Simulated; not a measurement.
# C7Ge: results and run times by method

C7Ge has 8 atoms, and is taken here as neutral and with spin multiplicity 3, which need not be its ground state. A run at the PBE0-D4/def2-TZVP level (265 basis functions) needed 14 s, on 4 threads of an Arm Neoverse V2. Every run below took under a minute.

Neighbour distances: Ge–C 2.02 Å, C–C 1.28 to 1.48 Å. Single points, computed with an electronic-structure code. Settings: def2-TZVP (265 functions); unrestricted; no search from other starts. Each run used 4 threads of an Arm Neoverse V2.

| Method | Energy (hartree) | Wall time | Notes |
| --- | --- | --- | --- |
| BLYP-D4 | −2343.50770 | 5.0 s | started from an earlier run |
| PBE-D4 | −2342.86386 | 5.5 s | started from an earlier run |
| PBE0-D4 | −2342.89223 | 14 s |  |

No ratio to PBE-D4 is drawn for PBE0-D4, since the runs differ in settings.

The PBE0-D4 run was launched with `dft run in.yaml --threads 4 --pin off --events-out ev --progress --plain --max-ram 4787MiB`.

Each time is the wall time of a single run on a shared host, where other jobs can slow it. The times of the program are those of a development build of December 2026. Results belong to these settings; their convergence is not shown here.
